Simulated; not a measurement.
# Timings for CH7B2NOSi: PBE, CCSD(T) and more

CH7B2NOSi (SMILES B[SiH]1BN1CO) has 13 atoms, and is taken here as neutral and with spin multiplicity 1. A run at the CCSD(T)/def2-TZVPP level (295 basis functions) took 5.7 min, on 4 threads of an Intel Xeon Platinum 8581C (Emerald Rapids). Every run below took under ten minutes.

Neighbour distances include: Si–N 1.78 Å, B–Si 1.96 to 1.97 Å, C–O 1.39 Å, C–N 1.44 Å. Single points, run with an electronic-structure code. Hardware for each run: 4 threads of an Intel Xeon Platinum 8581C (Emerald Rapids).

| Method | Basis | Energy (hartree) | Correlation energy (hartree) | HOMO–LUMO gap (eV) | Dipole (D) | Wall time | Notes |
| --- | --- | --- | --- | --- | --- | --- | --- |
| PBE-D4 | def2-TZVPP (295 functions) | −511.11326 | – | 2.70 | 1.31 | 2.1 s | also forces |
| r²SCAN-D4 | def2-TZVPP (295 functions) | −511.38698 | – | 3.10 | 1.29 | 3.1 s | also forces |
| PBE0-D4 | def2-TZVPP (295 functions) | −511.15935 | – | 4.50 | – | 2.3 s |  |
| ωB97M-V | def2-TZVPP (295 functions) | −511.42310 | – | 8.36 | 1.36 | 7.5 s | also forces |
| ωB97X-V | def2-TZVPP (295 functions) | −511.42584 | – | 8.71 | – | 5.5 s |  |
| B2PLYP | def2-TZVPP (295 functions) | −511.23375 | – | – | – | 4.6 s | 10 frozen orbitals |
| MP2 | def2-QZVPP (565 functions) | −510.62022 | −0.99397 | – | – | 21 s | 10 frozen orbitals |
| CCSD(T) | def2-TZVPP (295 functions) | −510.62739 | −1.02029 | – | – | 5.7 min | 10 frozen orbitals |

At the same numerical settings on the same kind of machine, r²SCAN-D4/def2-TZVPP took about 1.5 times as long as PBE-D4/def2-TZVPP, and ωB97M-V/def2-TZVPP about 3.6 times. No ratio to PBE-D4/def2-TZVPP is drawn for the other higher levels, since the runs differ in settings.

The CCSD(T)/def2-TZVPP run was launched with `dft run in.yaml --threads 4 --pin off --events-out ev --progress --plain --max-ram 10444MiB`.

Times are wall-clock times, each measured once on a host shared with other jobs, which makes it rough. The times of the program are those of a development build of December 2026. Unless noted, its times include a search for a lower state from other starts. Results belong to these settings; their convergence is not shown here.
